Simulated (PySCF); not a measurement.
C3H14OSi3 at 2 levels of theory: results, times and hardware

C3H14OSi3 (SMILES CCC[SiH2]O[SiH2][SiH3]) has 21 atoms, and is taken here as neutral and with spin multiplicity 1. An NMR calculation at the PBE0/pcSseg-1 level (210 basis functions) needed 34 s in PySCF, on 1 thread of an Arm Neoverse V1.

Neighbour distances include: Si–Si 2.35 Å, Si–O 1.66 Å, Si–C 1.88 Å, C–C 1.52 to 1.53 Å. NMR calculations, run with PySCF 2.14.0 (with in-house routines). Settings: pcSseg-1 (210 functions); density fitting. Hardware for each run: 1 thread of an Arm Neoverse V1.

Method  Mean C shielding (ppm)  Mean H shielding (ppm)  HOMO–LUMO gap (eV)  Wall time  Notes
KT3     161.8                   28.54                   5.55                48 s
PBE0    166.4                   28.47                   7.54                34 s       continuum solvent, methanol

No cost ratio is given, since the runs differ in settings.

Times are wall-clock times, each measured once on a shared host, where other jobs can slow it. Results belong to these settings; their convergence is not shown here.
